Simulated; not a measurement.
# How long does r²SCAN take for AlSiH4F?

AlSiH4F (SMILES F[SiH+][AlH3-]) has 7 atoms, and is taken here as neutral and with spin multiplicity 1. A run at the r²SCAN-D4/def2-SVP level (70 basis functions) needed 0.60 s, on 2 threads of an Intel Xeon 6975P-C (Granite Rapids). Every run below took under ten seconds.

Neighbour distances: Al–Si 2.51 Å, Si–F 1.61 Å, Si–H 1.48 Å, Al–H 1.57 to 1.60 Å. Single points, computed with an electronic-structure code. Hardware for each run: 2 threads of an Intel Xeon 6975P-C (Granite Rapids).

| Method | Basis | Energy (hartree) | HOMO–LUMO gap (eV) | Wall time | Notes |
| --- | --- | --- | --- | --- | --- |
| r²SCAN-D4 | def2-SVP (70 functions) | −633.77673 | 2.54 | 0.60 s | no search from other starts |
| HF | STO-3G (27 functions) | −624.89614 | – | 0.08 s |  |

No cost ratio is given, since the runs differ in settings.

The r²SCAN-D4/def2-SVP run was launched with `dft run input.yaml --threads 2 --pin off --max-ram 4350MiB --events-out events.jsonl --progress --plain --runs-dir runs`.

Each time is the wall time of a single run on a shared host, where other jobs can slow it. The times of the program are those of a development build of December 2026. Unless noted, its times include a search for a lower state from other starts. Results belong to these settings; their convergence is not shown here.
